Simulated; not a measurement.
# Timings for Hf30SnO64: PBEsol and r²SCAN

The system is a supercell of composition Hf30SnO64 with a charge of +1 per cell. A run at the r²SCAN level (95 atoms, 1×1×1 shifted k mesh) finished in 10 s, on one NVIDIA GB200 GPU and 8 threads of an Arm Neoverse V2. Every run below took under a minute.

Cell: 95 atoms, edges of 10.457, 10.035 and 10.083 Å, angles of 90°, 11.14 Å³ per atom. Single point with forces, populations and analysis of states, computed with an electronic-structure code. Settings: plane waves to 500 eV with PAW; a 1×1×1 shifted k mesh; spin-polarised; symmetry off. r²SCAN took 10 s on one NVIDIA GB200 GPU and 8 threads of an Arm Neoverse V2. Result: gap 0.20 eV, largest force 0.661 eV/Å, net moment 5.00 μB.

The forces show that the atoms are well away from equilibrium.

Starting cell: 95 atoms, edges of 10.457, 10.035 and 10.083 Å, angles of 90°, 11.14 Å³ per atom. Its atoms' positions may differ from those above. Relaxation of the atoms, run with an electronic-structure code. Further output: populations. Settings: plane waves to 420 eV with PAW; a 1×1×1 shifted k mesh; spin-polarised; symmetry off. PBEsol took 15 s on one NVIDIA GB200 GPU and 8 threads of an Arm Neoverse V2. Result: gap 0.11 eV, net moment 5.00 μB.

The r²SCAN run was launched with `dft run in.yaml --threads 8 --pin off --max-ram 118750MiB --runs-dir r --events-out ev --progress --plain --backend cuda --devices 0, --max-vram 170GiB`.

Times are wall-clock times, each measured once on a host shared with other jobs, which makes it rough. Other jobs may have used the GPU too. The times of the program are those of a development build of December 2026. With spin, its times can include a search for a lower state. Gaps lie between the cell's highest filled and lowest empty level on the k mesh. Results belong to these settings; their convergence is not shown here.
